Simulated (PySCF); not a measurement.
# What LC-ωPBE and PBE0 cost for C5H6FO3

C5H6FO3 (SMILES CCOC(F)=CC(=O)[O-]) has 15 atoms, and is taken here with a charge of −1 and with spin multiplicity 1. An NMR calculation at the PBE0/pcSseg-1 level (183 basis functions) took 33 s in PySCF, on 1 thread of an Arm Neoverse V1. Every run below took under a minute.

Neighbour distances: C–F 1.37 Å, C–O 1.23 to 1.42 Å, C–C 1.31 to 1.58 Å, C–H 1.08 to 1.10 Å. NMR calculations, computed with PySCF 2.14.0 (with in-house routines). Settings: pcSseg-1 (183 functions); density fitting. Each one ran with 1 thread of an Arm Neoverse V1.
- LC-ωPBE: 43 s; mean C shielding 86.0 ppm, mean H shielding 29.11 ppm, HOMO–LUMO gap 10.27 eV
- PBE0 (also field gradients and fields on a grid): 33 s; mean C shielding 84.5 ppm, mean H shielding 29.05 ppm, HOMO–LUMO gap 5.40 eV

No cost ratio is given, since the runs differ in settings.

Each time is the wall time of a single run on a host shared with other jobs, which makes it rough. Results belong to these settings; their convergence is not shown here.
